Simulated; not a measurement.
# C3H6N: results and run times by method

C3H6N (SMILES C=C[N]C) has 10 atoms, and is taken here as neutral and with spin multiplicity 2. A run at the CCSD(T)/def2-TZVPP level (208 basis functions) took 2.9 min, on 4 threads of an Arm Neoverse V1. Every run below took under five minutes.

Neighbour distances: C–N 1.31 to 1.43 Å, C–C 1.39 Å, C–H 1.08 to 1.10 Å. Single points, computed with an electronic-structure code. Settings: unrestricted. Hardware for each run: 4 threads of an Arm Neoverse V1.

| Method | Basis | Energy (hartree) | Correlation energy (hartree) | Dipole (D) | Wall time | Notes |
| --- | --- | --- | --- | --- | --- | --- |
| BLYP-D4 | def2-TZVPP (208 functions) | −172.61707 | – | – | 2.2 s |  |
| revPBE-D4 | def2-TZVPP (208 functions) | −172.64916 | – | – | 2.1 s |  |
| B97M-V | def2-TZVPP (208 functions) | −172.67161 | – | – | 9.0 s |  |
| r²SCAN-D4 | def2-TZVPP (208 functions) | −172.57651 | – | 1.29 | 4.4 s | also forces |
| BHLYP-D4 | def2-TZVPP (208 functions) | −172.57779 | – | – | 3.1 s |  |
| HSE06-D4 | def2-TZVPP (208 functions) | −172.46058 | – | – | 3.2 s |  |
| PBE0-D4 | def2-TZVPP (208 functions) | −172.47095 | – | – | 3.0 s |  |
| B2PLYP | def2-TZVPP (208 functions) | −172.51965 | – | – | 4.2 s | 4 frozen orbitals |
| MP2 | def2-QZVPP (408 functions) | −172.27459 | −0.70085 | – | 16 s | 4 frozen orbitals |
| RPA@PBE | def2-TZVPP (208 functions) | −172.64942 | −1.13648 | – | 4.7 s | 4 frozen orbitals |
| CCSD(T) | def2-TZVPP (208 functions) | −172.30313 | −0.73739 | – | 2.9 min | 4 frozen orbitals |

No ratio to BLYP-D4/def2-TZVPP is drawn for the higher levels, because of different settings or searches for a lower state. ⟨S²⟩ of the unrestricted determinant reaches 0.96, against 0.75 for a pure spin state.

The CCSD(T)/def2-TZVPP run was launched with `dft run in.yaml --threads 4 --pin off --events-out ev --progress --plain --max-ram 10444MiB`.

Each time is the wall time of a single run on a host shared with other jobs, which makes it rough. The program was a development build of December 2026, and later builds may differ in speed. Unless noted, its times include a search for a lower state from other starts. Results belong to these settings; their convergence is not shown here.
